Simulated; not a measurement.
# How long does r²SCAN take for Na2FeO3?

The system is a crystal of composition Na2FeO3. A run at the r²SCAN level (6 atoms, 6×6×12 k mesh) needed 3.6 min, on 1 thread of an Arm Neoverse N1.

Starting cell: 6 atoms, space group P-62m, edges of 5.826, 5.826 and 2.679 Å, angles of 90°, 90° and 120°, 13.12 Å³ per atom. Relaxation of cell and atoms, run with an electronic-structure code. Further output: populations. Settings: plane waves to 420 eV with PAW; a 6×6×12 k mesh; spin-polarised. PBE took 7.1 min on 1 thread of an Arm Neoverse N1. Result: relaxed volume 13.05 Å³/atom, no gap, net moment 3.47 μB.

Another cell: 6 atoms, space group P-62m, edges of 5.824, 5.824 and 2.665 Å, angles of 90°, 90° and 120°, 13.05 Å³ per atom. Single point with forces, stress and populations, computed with an electronic-structure code. Settings: plane waves to 500 eV with PAW; a 6×6×12 k mesh; spin-polarised. r²SCAN took 3.6 min on 1 thread of an Arm Neoverse N1. Result: no gap, pressure −1.1 GPa, net moment 4.00 μB.

The r²SCAN run was launched with `dft run input.yaml --threads 1 --pin off --max-ram 2560MiB --backend cpu --events-out ev --progress --plain --runs-dir out`.

Times are wall-clock times, each measured once on a host shared with other jobs, which makes it rough. The program was a development build of December 2026, and later builds may differ in speed. With spin, its times can include a search for a lower state. Some runs may not have reached the lowest state. Results belong to these settings; their convergence is not shown here.
